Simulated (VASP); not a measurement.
# Timings for Zr7CoO16: PBE and PBE0

The system is a supercell of composition Zr7CoO16 with a charge of −2 per cell. A run at the PBE0 level (24 atoms, 1×1×1 shifted k mesh) finished in 3.0 min in VASP, on one NVIDIA H100 GPU and 1 MPI rank on an AMD EPYC 7R13 (Zen 3). Every run below took under ten minutes.

Cell: 24 atoms, edges of 7.358 Å, angles of 121°, 121° and 88.2°, 11.55 Å³ per atom. Single point with forces, stress and populations, run with VASP 6.6.1. Settings: plane waves to 520 eV with PAW (Co, O, Zr_sv); a 1×1×1 shifted k mesh; spin-polarised; symmetry off; total moment held. PBE0 (PRECFOCK = Fast) took 3.0 min on one NVIDIA H100 GPU and 1 MPI rank on an AMD EPYC 7R13 (Zen 3). Result: largest force 0.149 eV/Å, net moment 3.00 μB.

The time of PBE0 includes a first step with PBE, which took 61 s. A busy host probably lengthened the run of PBE0.

Cell: 24 atoms, edges of 7.358 Å, angles of 121°, 121° and 88.2°, 11.55 Å³ per atom. Its atoms' positions may differ from those above. Single point with forces, stress, populations and field gradients, run with VASP 6.6.1. Settings: plane waves to 520 eV with PAW (Co, O, Zr_sv); a 2×2×2 shifted k mesh; spin-polarised; total moment held. PBE took 8.6 min on one NVIDIA H100 GPU and 4 MPI ranks on an AMD EPYC 7R13 (Zen 3). Result: largest force 0.170 eV/Å, net moment 3.00 μB.

A busy host probably lengthened the run of PBE.

Each step of the PBE0 run was launched with `mpirun -np 1 vasp_std > vasp.out`.

Each time is the wall time of a single run on a host shared with other jobs, which makes it rough. Other jobs may have used the GPU too. The 1×1×1 mesh is coarse, and a denser one would cost more. The results hold for the settings shown, and need not be converged.
